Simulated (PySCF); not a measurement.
Timings for Si2H4O: M06-2X and PBE0

Si2H4O (SMILES [SiH2][O+]=[SiH2]) has 7 atoms, and is taken here with a charge of +1 and with spin multiplicity 2. A run at the PBE0-D3(BJ)/def2-TZVP level (129 basis functions) finished in 7.3 s in PySCF, on 1 thread of an Intel Xeon at 2.7 GHz.

Neighbour distances: Si–O 1.62 Å, Si–H 1.44 Å. Single point, computed with PySCF 2.14.0 (with in-house routines). Settings: def2-TZVP (129 functions); unrestricted; density fitting. PBE0-D3(BJ) took 7.3 s on 1 thread of an Intel Xeon at 2.7 GHz. Result: energy −656.03843 hartree.

Another geometry was used too. Neighbour distances: Si–O 1.58 to 1.72 Å, Si–H 1.47 to 1.48 Å. Single point, computed with PySCF 2.14.0 (with in-house routines). Settings: def2-TZVP (129 functions); unrestricted; density fitting. M06-2X took 21 s on 1 thread of an Arm Neoverse N1. Result: energy −656.30235 hartree.

Each time is the wall time of a single run on a shared host, where other jobs can slow it. Results belong to these settings; their convergence is not shown here.
